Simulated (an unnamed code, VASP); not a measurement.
ScAgTe2 at 2 levels of theory: results, times and hardware

The system is a crystal of composition ScAgTe2. A relaxation of cell and atoms at the r²SCAN+rVV10 level (8 atoms, 6×6×2 k mesh) took 4.2 min in the unnamed code, on 4 threads of an Arm Neoverse V1.

Starting cell: 8 atoms, space group P4/nmm, edges of 3.967, 3.967 and 12.754 Å, angles of 90°, 25.09 Å³ per atom. Relaxation of cell and atoms, computed with the unnamed code. Settings: plane waves to 500 eV with PAW; a 6×6×2 k mesh; no spin polarisation. r²SCAN+rVV10 took 4.2 min on 4 threads of an Arm Neoverse V1. Result: relaxed volume 26.15 Å³/atom, no gap.

The cell is the same as at the start above. Single point with forces, stress and fields on a grid, run with VASP 6.6.1. Settings: plane waves to 520 eV with PAW (Ag, Sc_sv, Te); a 6×6×2 k mesh; no spin polarisation; PBEsol. Result: no gap, pressure 0.1 GPa, largest force 0.021 eV/Å.

The r²SCAN+rVV10 run was launched with:
    dft run input.yaml --threads 4 --pin off --max-ram 4608MiB --backend cpu --events-out ev --progress --plain --runs-dir out

Times are wall-clock times, each measured once on a host shared with other jobs, which makes it rough. The unnamed code was a development build of December 2026, and later builds may differ in speed. The results hold for the settings shown, and need not be converged.
